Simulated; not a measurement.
# C30H12N10S10: results and run times by method

C30H12N10S10 (SMILES c1csc(-c2cnc(-c3cnc(-c4cnc(-c5cnc(-c6cnc(-c7cnc(-c8cnc(-c9cnc(-c%10cncs%10)s9)s8)s7)s6)s5)s4)s3)s2)n1) has 62 atoms, and is taken here as neutral and with spin multiplicity 3, which need not be its ground state. A run at the PBE0-D4/def2-SVP level (800 basis functions) took 30 s, on one NVIDIA H100 GPU and 4 threads of an AMD EPYC 7R13 (Zen 3). Every run below took under a minute.

Neighbour distances: C–S 1.73 to 1.77 Å, C–N 1.31 to 1.36 Å, C–C 1.38 to 1.45 Å, C–H 1.10 Å. Single points, run with an electronic-structure code. Settings: def2-SVP (800 functions); unrestricted; no search from other starts; density fitting. Each one ran with one NVIDIA H100 GPU and 4 threads of an AMD EPYC 7R13 (Zen 3).
- PBE-D4 (started from an earlier run): 13 s; energy −5673.84090 hartree
- PBE0-D4: 30 s; energy −5674.12125 hartree

No ratio is drawn from the two times, since the runs differ in settings.

The PBE0-D4 run was launched with `dft run in.yaml --threads 4 --pin off --events-out ev --progress --plain --max-ram 66560MiB --backend cuda --devices 0, --max-vram 37GiB`.

Times are wall-clock times, each measured once on a host shared with other jobs, which makes it rough. Other jobs may have used the GPU too. The program was a development build of December 2026, and later builds may differ in speed. Results belong to these settings; their convergence is not shown here.
